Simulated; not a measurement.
How long does RPA@HF take for WHSO2F?

WHSO2F has 6 atoms, and is taken here with a charge of +1 and with spin multiplicity 2. A run at the RPA@HF/ANO-RCC-VTZP level (242 basis functions) needed 7.2 min, on 4 threads of an Arm Neoverse V1. Every run below took under ten minutes.

Neighbour distances: W–S 2.13 Å, W–F 1.85 Å, W–O 1.69 to 1.87 Å, O–H 0.96 Å. Single point, run with an electronic-structure code. Settings: def2-SVPD (139 functions); unrestricted; core potential. BLYP-D4 took 6.5 s on 4 threads of an Arm Neoverse V1. Result: energy −715.71469 hartree.

Another geometry was used too. Neighbour distances: W–S 2.29 Å, W–F 1.85 Å, W–O 1.69 to 2.15 Å. No bond of normal length joins WSO2F and H, which come within 1.23 Å. The geometry need not be a minimum. Single point, computed with an electronic-structure code. Settings: ANO-RCC-VTZP (242 functions); unrestricted. RPA@HF (no frozen orbitals) took 7.2 min on 4 threads of an Arm Neoverse V1. Result: energy −16791.21710 hartree, correlation energy −2.76967 hartree.

⟨S²⟩ of the unrestricted determinant reaches 1.68, against 0.75 for a pure spin state.

The RPA@HF/ANO-RCC-VTZP run was launched with:
    dft run in.yaml --threads 4 --pin off --events-out ev --progress --plain --max-ram 10444MiB

Each time is the wall time of a single run on a host shared with other jobs, which makes it rough. The program was a development build of December 2026, and later builds may differ in speed. Unless noted, its times include a search for a lower state from other starts. Results belong to these settings; their convergence is not shown here.
